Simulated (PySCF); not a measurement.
# C5H7ClSe at 2 levels of theory: results, times and hardware

C5H7ClSe (SMILES C[Se]C=CC=CCl) has 14 atoms, and is taken here as neutral and with spin multiplicity 1. An NMR calculation at the PBE0/pcSseg-1 level (185 basis functions) took 62 s in PySCF, on 1 thread of an Arm Neoverse N1. Every run below took under five minutes.

Neighbour distances: C–Se 1.88 to 1.95 Å, C–Cl 1.72 Å, C–C 1.33 to 1.44 Å, C–H 1.08 to 1.09 Å. NMR calculations, computed with PySCF 2.14.0 (with in-house routines). Settings: pcSseg-1 (185 functions); density fitting. Each one ran with 1 thread of an Arm Neoverse N1.

| Method | Mean C shielding (ppm) | Mean H shielding (ppm) | HOMO–LUMO gap (eV) | Wall time | Notes |
| --- | --- | --- | --- | --- | --- |
| BP86 | 72.7 | 27.22 | 3.09 | 81 s |  |
| PBE0 | 75.6 | 27.19 | 4.84 | 62 s | also field gradients and fields on a grid |

No cost ratio is given, since the runs differ in settings.

Each time is the wall time of a single run on a shared host, where other jobs can slow it. Results belong to these settings; their convergence is not shown here.
